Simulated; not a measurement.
# What PBE and HSE06 cost for LaAgO2

The system is a crystal of composition LaAgO2. A run at the HSE06 level (8 atoms, 6×6×2 k mesh) needed 4.4 min, on 4 threads of an Arm Neoverse N1. Every run below took under five minutes.

Cell: 8 atoms, space group P6_3/mmc, edges of 3.820, 3.820 and 12.305 Å, angles of 90°, 90° and 120°, 19.44 Å³ per atom. Single points with forces and stress, computed with an electronic-structure code. Settings: no spin polarisation.
- PBE (plane waves to 420 eV with PAW; 12×12×2 mesh; also bands on a path): 18 s on 4 threads of an Arm Neoverse N1; gap 2.95 eV, pressure 1.4 GPa, largest force 0.097 eV/Å
- r²SCAN (plane waves to 500 eV with PAW; 6×6×2 mesh): 9.0 s on 2 threads of an Arm Neoverse V1; gap 3.31 eV, pressure 0.0 GPa, largest force 0.003 eV/Å
- HSE06 (plane waves to 420 eV with PAW; 6×6×2 mesh; also bands on a path): 4.4 min on 4 threads of an Arm Neoverse N1; gap 4.24 eV, pressure 0.0 GPa, largest force 0.055 eV/Å
- PBE0 (plane waves to 420 eV with PAW; 6×6×2 mesh; also bands on a path and fields on a grid): 4.4 min on 4 threads of an Arm Neoverse N1; gap 4.97 eV, pressure 0.0 GPa, largest force 0.047 eV/Å

No ratio to PBE is drawn for r²SCAN, HSE06 or PBE0, since the runs differ in hardware or settings.

Starting cell: 8 atoms, space group P6_3/mmc, edges of 3.841, 3.841 and 12.358 Å, angles of 90°, 90° and 120°, 19.73 Å³ per atom. Relaxation of cell and atoms, run with an electronic-structure code. Settings: plane waves to 500 eV with PAW; a 12×12×2 k mesh; no spin polarisation. r²SCAN took 90 s on 4 threads of an Arm Neoverse N1. Result: relaxed volume 19.44 Å³/atom, gap 3.31 eV.

The HSE06 run was launched with `dft run input.yaml --threads 4 --pin off --max-ram 5529MiB --backend cpu --events-out ev --progress --plain --runs-dir out`.

Times are wall-clock times, each measured once on a host shared with other jobs, which makes it rough. The times of the program are those of a development build of December 2026. Gaps are read on the k mesh, which can miss the band edges. Results belong to these settings; their convergence is not shown here.
